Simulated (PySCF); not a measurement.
# C3H13BN2Si at 2 levels of theory: results, times and hardware

C3H13BN2Si (SMILES CCBN(C)[SiH2]N) has 20 atoms, and is taken here as neutral and with spin multiplicity 1. An NMR calculation at the PBE0/6-311G** level (212 basis functions) took 15 s in PySCF, on 1 thread of an AMD EPYC 9R45 (Zen 5). Every run below took under a minute.

Neighbour distances include: Si–N 1.73 to 1.75 Å, C–N 1.46 Å, C–C 1.53 Å, B–N 1.40 Å. NMR calculations, computed with PySCF 2.14.0 (with in-house routines). Settings: density fitting. Hardware for each run: 1 thread of an AMD EPYC 9R45 (Zen 5).

| Method | Basis | Mean C shielding (ppm) | Mean H shielding (ppm) | HOMO–LUMO gap (eV) | Wall time | Notes |
| --- | --- | --- | --- | --- | --- | --- |
| CAM-B3LYP | pcSseg-1 (191 functions) | 167.3 | 29.40 | 10.22 | 19 s | continuum solvent, methanol |
| PBE0 | 6-311G** (212 functions) | 171.9 | 29.67 | 7.89 | 15 s |  |

No cost ratio is given, since the runs differ in settings.

Times are wall-clock times, each measured once on a host shared with other jobs, which makes it rough. The results hold for the settings shown, and need not be converged.
